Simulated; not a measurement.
# Timings for AlSnPH3F: PBE0, CCSD(T) and more

AlSnPH3F has 7 atoms, and is taken here as neutral and with spin multiplicity 1. A run at the CCSD(T)/def2-SVP level (91 basis functions) finished in 9.9 s, on 1 thread of an Arm Neoverse V1. Every run below took under a minute.

Neighbour distances include: Sn–P 2.49 Å, Al–Sn 3.03 Å, Al–P 2.35 Å, Al–F 1.68 Å. Single points, computed with an electronic-structure code. Settings: core potential. Hardware for each run: 1 thread of an Arm Neoverse V1.

| Method | Basis | Energy (hartree) | Correlation energy (hartree) | HOMO–LUMO gap (eV) | Dipole (D) | Wall time | Notes |
| --- | --- | --- | --- | --- | --- | --- | --- |
| PBE0 | def2-TZVPD (209 functions) | −899.55496 | – | 3.70 | 4.58 | 16 s | also forces |
| MP2 | def2-TZVPP (207 functions) | −898.14682 | −0.80088 | – | – | 9.9 s | 15 frozen orbitals |
| CCSD(T) | def2-SVP (91 functions) | −897.52967 | −0.52429 | – | – | 9.9 s | 15 frozen orbitals |

No ratio to PBE0/def2-TZVPD is drawn for MP2/def2-TZVPP or CCSD(T)/def2-SVP, since the runs differ in settings.

The CCSD(T)/def2-SVP run was launched with `dft run input.yaml --threads 1 --pin off --max-ram 2610MiB --events-out events.jsonl --progress --plain --runs-dir runs`.

Each time is the wall time of a single run on a shared host, where other jobs can slow it. The program was a development build of December 2026, and later builds may differ in speed. Unless noted, its times include a search for a lower state from other starts. The results hold for the settings shown, and need not be converged.
